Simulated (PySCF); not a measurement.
# Timings for C2H7BS: PBE, B3LYP and more

C2H7BS (SMILES BSCC) has 11 atoms, and is taken here as neutral and with spin multiplicity 1. An NMR calculation at the B3LYP/pcSseg-2 level (249 basis functions) finished in 25 s in PySCF, on 1 thread of an Arm Neoverse V1. Every run below took under a minute.

Neighbour distances include: C–S 1.83 Å, B–S 1.76 Å, C–C 1.51 Å, C–H 1.10 Å. NMR calculations, run with PySCF 2.14.0 (with in-house routines). Settings: pcSseg-2 (249 functions); density fitting. Each one ran with 1 thread of an Arm Neoverse V1.

| Method | Mean C shielding (ppm) | Mean H shielding (ppm) | HOMO–LUMO gap (eV) | Wall time |
| --- | --- | --- | --- | --- |
| BLYP | 146.2 | 27.94 | 4.56 | 29 s |
| PBE | 151.4 | 27.70 | 4.57 | 31 s |
| B3LYP | 151.9 | 28.00 | 6.17 | 25 s |
| LC-ωPBE | 164.5 | 27.95 | 11.42 | 39 s |
| PBE0 | 157.9 | 27.83 | 6.60 | 18 s |

At the same numerical settings on the same kind of machine, PBE0 took about 0.60 times as long as PBE. A ratio under one can come from fewer iterations or a quieter host. No ratio to PBE is drawn for B3LYP or LC-ωPBE, because of possibly different loads on the hosts.

Each time is the wall time of a single run on a host shared with other jobs, which makes it rough. The results hold for the settings shown, and need not be converged.
